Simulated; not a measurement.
# How long does CCSD(T) take for CH2AgB?

CH2AgB (SMILES [BH]1[CH+][Ag-]1) has 5 atoms, and is taken here as neutral and with spin multiplicity 1. A run at the CCSD(T)/def2-TZVPP level (146 basis functions) took 22 s, on 1 thread of an Intel Xeon 6975P-C (Granite Rapids). Every run below took under a minute.

Neighbour distances include: Ag–C 2.14 Å, Ag–B 2.35 Å, B–C 1.36 Å, C–H 1.08 Å. Single points, computed with an electronic-structure code. Settings: core potential. Each run used 1 thread of an Intel Xeon 6975P-C (Granite Rapids).

| Method | Basis | Energy (hartree) | Correlation energy (hartree) | HOMO–LUMO gap (eV) | Dipole (D) | Wall time | Notes |
| --- | --- | --- | --- | --- | --- | --- | --- |
| PBE0 | def2-TZVPD (132 functions) | −211.00566 | – | 3.62 | 3.69 | 2.1 s | also forces |
| CCSD(T) | def2-TZVPP (146 functions) | −210.73280 | −0.96114 | – | – | 22 s | 2 frozen orbitals |

No cost ratio is given, since the runs differ in settings.

Another geometry was used too. Neighbour distances include: Ag–C 2.11 Å, Ag–B 2.33 Å, B–C 1.37 Å, C–H 1.08 Å. Single point, run with an electronic-structure code. Settings: def2-SVP (69 functions); no search from other starts; core potential. r²SCAN-D4 took 0.82 s on 1 thread of an Intel Xeon 6975P-C (Granite Rapids). Result: energy −210.99654 hartree.

The CCSD(T)/def2-TZVPP run was launched with `dft run input.yaml --threads 1 --pin off --max-ram 2610MiB --events-out events.jsonl --progress --plain --runs-dir runs`.

Times are wall-clock times, each measured once on a shared host, where other jobs can slow it. The program was a development build of December 2026, and later builds may differ in speed. Unless noted, its times include a search for a lower state from other starts. Results belong to these settings; their convergence is not shown here.
